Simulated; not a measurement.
# AlSi2NH: results and run times by method

AlSi2NH has 5 atoms, and is taken here with a charge of −1 and with spin multiplicity 3, which need not be its ground state. A run at the r²SCAN-D4/def2-SVPD level (100 basis functions) took 4.8 s, on 1 thread of an Intel Xeon at 2.7 GHz. Every run below took under ten seconds.

Neighbour distances: Al–Si 2.37 Å, Si–N 1.62 to 1.69 Å. No bond of normal length joins AlSi2N and H, which come within 2.05 Å. Single points, run with an electronic-structure code. Settings: unrestricted. Hardware for each run: 1 thread of an Intel Xeon at 2.7 GHz.

| Method | Basis | Energy (hartree) | Wall time | Notes |
| --- | --- | --- | --- | --- |
| r²SCAN-D4 | def2-SVPD (100 functions) | −876.32722 | 4.8 s | no search from other starts |
| HF | STO-3G (33 functions) | −864.17526 | 1.1 s |  |

No cost ratio is given, since the runs differ in settings. The highest filled level lies above zero in at least one run, where the extra charge is then held only by the finite basis. ⟨S²⟩ of the unrestricted determinant reaches 2.70, against 2.00 for a pure spin state.

The r²SCAN-D4/def2-SVPD run was launched with `dft run input.yaml --threads 1 --pin off --max-ram 2610MiB --events-out events.jsonl --progress --plain --runs-dir runs`.

Times are wall-clock times, each measured once on a host shared with other jobs, which makes it rough. The program was a development build of December 2026, and later builds may differ in speed. Unless noted, its times include a search for a lower state from other starts. Results belong to these settings; their convergence is not shown here.
